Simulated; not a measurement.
# BeAg2SnTe4: results and run times by method

The system is a crystal of composition BeAg2SnTe4. A run at the r²SCAN level (8 atoms, 6×6×6 k mesh) needed 79 s, on 2 threads of an Arm Neoverse V1.

Cell: 8 atoms, space group I-42m, edges of 7.837 Å, angles of 134.3°, 134.3° and 66.6°, 30.35 Å³ per atom. Single points with forces, stress and bands on a path, run with an electronic-structure code. Settings: a 6×6×6 k mesh; no spin polarisation. Each run used 2 threads of an Arm Neoverse V1.

| Method | Basis | Gap (eV) | Pressure (GPa) | Largest force (eV/Å) | Wall time |
| --- | --- | --- | --- | --- | --- |
| PBE | PAW, 420 eV | none | 1.0 | 0.195 | 37 s |
| r²SCAN | PAW, 500 eV | none | 0.0 | 0.001 | 79 s |

No ratio is drawn from the two times, since the runs differ in settings.

Starting cell: 8 atoms, space group I-42m, edges of 7.699 Å, angles of 133.7°, 133.7° and 67.6°, 29.34 Å³ per atom. Relaxation of cell and atoms, computed with an electronic-structure code. Further output: fields on a grid. Settings: plane waves to 500 eV with PAW; a 6×6×6 k mesh; no spin polarisation. r²SCAN+rVV10 took 2.7 min on 4 threads of an Arm Neoverse V2. Result: relaxed volume 29.81 Å³/atom, no gap.

The r²SCAN run was launched with `dft run input.yaml --threads 2 --pin off --max-ram 3686MiB --backend cpu --events-out ev --progress --plain --runs-dir out`.

Each time is the wall time of a single run on a shared host, where other jobs can slow it. The program was a development build of December 2026, and later builds may differ in speed. Results belong to these settings; their convergence is not shown here.
